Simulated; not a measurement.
# What BLYP and CCSD(T) cost for BSiNH5SI

BSiNH5SI (SMILES [SiH3]NB(S)I) has 10 atoms, and is taken here as neutral and with spin multiplicity 1. A run at the CCSD(T)/def2-TZVPP level (266 basis functions) took 4.3 min, on 4 threads of an Arm Neoverse V2.

Neighbour distances include: B–I 2.16 Å, Si–N 1.75 Å, B–S 1.81 Å, B–N 1.40 Å. Single points, computed with an electronic-structure code. Settings: core potential. Each one ran with 4 threads of an Arm Neoverse V2.

| Method | Basis | Energy (hartree) | Correlation energy (hartree) | HOMO–LUMO gap (eV) | Dipole (D) | Wall time | Notes |
| --- | --- | --- | --- | --- | --- | --- | --- |
| BLYP-D4 | def2-TZVPP (266 functions) | −1068.10204 | – | 4.87 | – | 2.1 s |  |
| revPBE-D4 | def2-TZVPP (266 functions) | −1068.08602 | – | 4.97 | – | 2.1 s |  |
| B97M-V | def2-TZVPP (266 functions) | −1067.99175 | – | 5.41 | – | 8.5 s |  |
| r²SCAN-D4 | def2-TZVPP (266 functions) | −1068.19707 | – | 5.48 | 1.25 | 4.9 s | also forces |
| HSE06-D4 | def2-TZVPP (266 functions) | −1067.81858 | – | 6.18 | – | 3.8 s |  |
| PBE0-D4 | def2-TZVPP (266 functions) | −1067.83950 | – | 6.95 | – | 3.6 s |  |
| r²SCAN0-D4 | def2-TZVPP (266 functions) | −1068.15744 | – | 7.29 | – | 6.0 s |  |
| PBE-QIDH | def2-TZVPP (266 functions) | −1067.49927 | – | – | – | 6.5 s | 16 frozen orbitals |
| MP2 | def2-QZVPP (486 functions) | −1066.70569 | −1.32752 | – | – | 20 s | 16 frozen orbitals |
| RPA@PBE | def2-TZVPP (266 functions) | −1066.95641 | −1.66566 | – | – | 6.5 s | 16 frozen orbitals |
| CCSD(T) | def2-TZVPP (266 functions) | −1066.51625 | −1.16323 | – | – | 4.3 min | 16 frozen orbitals |

At the same numerical settings on the same kind of machine, PBE-QIDH/def2-TZVPP took about 3.0 times as long as BLYP-D4/def2-TZVPP, RPA@PBE/def2-TZVPP about 3.0 times and CCSD(T)/def2-TZVPP about 120 times. No ratio to BLYP-D4/def2-TZVPP is drawn for r²SCAN-D4/def2-TZVPP or MP2/def2-QZVPP, since the runs differ in settings.

The CCSD(T)/def2-TZVPP run was launched with `dft run in.yaml --threads 4 --pin off --events-out ev --progress --plain --max-ram 10444MiB`.

Each time is the wall time of a single run on a host shared with other jobs, which makes it rough. The times of the program are those of a development build of December 2026. Unless noted, its times include a search for a lower state from other starts. Results belong to these settings; their convergence is not shown here.
